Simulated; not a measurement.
# How long does CCSD(T) take for C5H5NOSi?

C5H5NOSi (SMILES N#Cc1occc1[SiH3]) has 13 atoms, and is taken here as neutral and with spin multiplicity 1. A run at the CCSD(T)/def2-SVP level (141 basis functions) took 70 s, on 2 threads of an Intel Xeon at 2.5 GHz (Skylake/Cascade Lake). Every run below took under five minutes.

Neighbour distances include: Si–C 1.88 Å, C–O 1.34 to 1.35 Å, C–N 1.16 Å, C–C 1.37 to 1.43 Å. Single points, run with an electronic-structure code. Each run used 2 threads of an Intel Xeon at 2.5 GHz (Skylake/Cascade Lake).

| Method | Basis | Energy (hartree) | Correlation energy (hartree) | Wall time | Notes |
| --- | --- | --- | --- | --- | --- |
| MP2 | def2-TZVPP (329 functions) | −611.89866 | −1.31536 | 36 s | 12 frozen orbitals |
| CCSD(T) | def2-SVP (141 functions) | −611.27649 | −1.16277 | 70 s | 12 frozen orbitals |

No cost ratio is given, since the runs differ in settings.

Another geometry was used too. Neighbour distances include: Si–C 1.88 Å, C–O 1.34 to 1.35 Å, C–N 1.15 Å, C–C 1.36 to 1.42 Å. Single point, run with an electronic-structure code. Settings: def2-SVP (141 functions); no search from other starts. r²SCAN-D4 took 5.4 s on 2 threads of an Intel Xeon at 2.5 GHz (Skylake/Cascade Lake). Result: energy −612.42223 hartree, HOMO–LUMO gap 4.19 eV.

The CCSD(T)/def2-SVP run was launched with `dft run input.yaml --threads 2 --pin off --max-ram 5220MiB --events-out events.jsonl --progress --plain --runs-dir runs`.

Times are wall-clock times, each measured once on a shared host, where other jobs can slow it. The program was a development build of December 2026, and later builds may differ in speed. Unless noted, its times include a search for a lower state from other starts. Results belong to these settings; their convergence is not shown here.
